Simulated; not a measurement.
# The cost of calculations on B3SbAs2

The system is a crystal of composition B3SbAs2. A run at the HSE06 level (6 atoms, 6×6×6 k mesh) needed 4.9 min, on 4 threads of an Arm Neoverse V1. Every run below took under ten minutes.

Cell: 6 atoms, space group Imm2, edges of 6.049 Å, angles of 146.5°, 60.1° and 131.7°, 15.07 Å³ per atom. Single points with forces, stress and bands on a path, run with an electronic-structure code. Settings: no spin polarisation. Hardware for each run: 4 threads of an Arm Neoverse V1.

| Method | Basis | k mesh | Gap (eV) | Pressure (GPa) | Largest force (eV/Å) | Wall time | Notes |
| --- | --- | --- | --- | --- | --- | --- | --- |
| PBE | PAW, 420 eV | 10×10×10 | 0.84 | 1.8 | 0.043 | 17 s |  |
| r²SCAN | PAW, 500 eV | 10×10×10 | 0.99 | 0.0 | 0.006 | 32 s |  |
| HSE06 | PAW, 420 eV | 6×6×6 | 1.51 | −1.3 | 0.034 | 4.9 min |  |
| PBE0 | PAW, 420 eV | 6×6×6 | 2.17 | −1.4 | 0.038 | 4.9 min | also fields on a grid |

No ratio to PBE is drawn for r²SCAN, HSE06 or PBE0, since the runs differ in settings.

Starting cell: 6 atoms, space group Imm2, edges of 6.079 Å, angles of 146.5°, 60° and 131.7°, 15.29 Å³ per atom. Relaxation of cell and atoms, computed with an electronic-structure code. Settings: plane waves to 500 eV with PAW; an 8×8×8 k mesh; no spin polarisation. r²SCAN took 73 s on 4 threads of an Arm Neoverse V1. Result: relaxed volume 15.07 Å³/atom, gap 1.00 eV.

The HSE06 run was launched with `dft run input.yaml --threads 4 --pin off --max-ram 6451MiB --backend cpu --events-out ev --progress --plain --runs-dir out`.

Each time is the wall time of a single run on a host shared with other jobs, which makes it rough. The times of the program are those of a development build of December 2026. Gaps are read on the k mesh, which can miss the band edges. The results hold for the settings shown, and need not be converged.
